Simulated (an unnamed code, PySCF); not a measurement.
# The cost of calculations on C4H5BCl2

C4H5BCl2 (SMILES CC=C=CB(Cl)Cl) has 12 atoms, and is taken here as neutral and with spin multiplicity 1.

Neighbour distances: B–Cl 1.75 to 1.76 Å, C–C 1.31 to 1.50 Å, B–C 1.54 Å, C–H 1.10 Å. NMR calculations, run with PySCF 2.14.0 (with in-house routines). Settings: pcSseg-1 (158 functions); density fitting. Each one ran with 1 thread of an Arm Neoverse V1.

| Method | Mean C shielding (ppm) | Mean H shielding (ppm) | HOMO–LUMO gap (eV) | Wall time |
| --- | --- | --- | --- | --- |
| B97-D | 74.7 | 28.12 | 3.80 | 21 s |
| BLYP | 67.2 | 28.10 | 3.72 | 21 s |
| B3LYP | 69.6 | 28.10 | 5.36 | 17 s |
| mPW1PW91 | 74.3 | 28.00 | 5.75 | 16 s |
| ωB97X-D | 75.4 | 28.11 | 9.35 | 22 s |

On like hardware and at like settings, B3LYP took about 0.77 times as long as B97-D. A ratio under one can come from fewer iterations or a quieter host.

Another geometry was used too. Neighbour distances: B–Cl 1.77 Å, C–C 1.31 to 1.51 Å, B–C 1.54 Å, C–H 1.11 Å. Single points, computed with the unnamed code. Each one ran with 4 threads of an Arm Neoverse V2.

| Method | Basis | Energy (hartree) | Correlation energy (hartree) | Notes |
| --- | --- | --- | --- | --- |
| MP2 | def2-TZVPP (309 functions) | −1099.30709 | −1.10971 | 15 frozen orbitals |
| CCSD(T) | def2-SVP (131 functions) | −1098.66153 | −0.97004 | 15 frozen orbitals |

Another geometry was used too. Neighbour distances: B–Cl 1.72 to 1.73 Å, C–C 1.29 to 1.50 Å, B–C 1.54 Å, C–H 1.08 to 1.09 Å. Single point, computed with the unnamed code. Settings: def2-SVP (131 functions); no search from other starts. r²SCAN-D4 result: energy −1100.13958 hartree.

The CCSD(T)/def2-SVP run was launched with `dft run input.yaml --threads 4 --pin off --max-ram 7830MiB --events-out events.jsonl --progress --plain --runs-dir runs`.

Each time is the wall time of a single run on a host shared with other jobs, which makes it rough. Results belong to these settings; their convergence is not shown here.
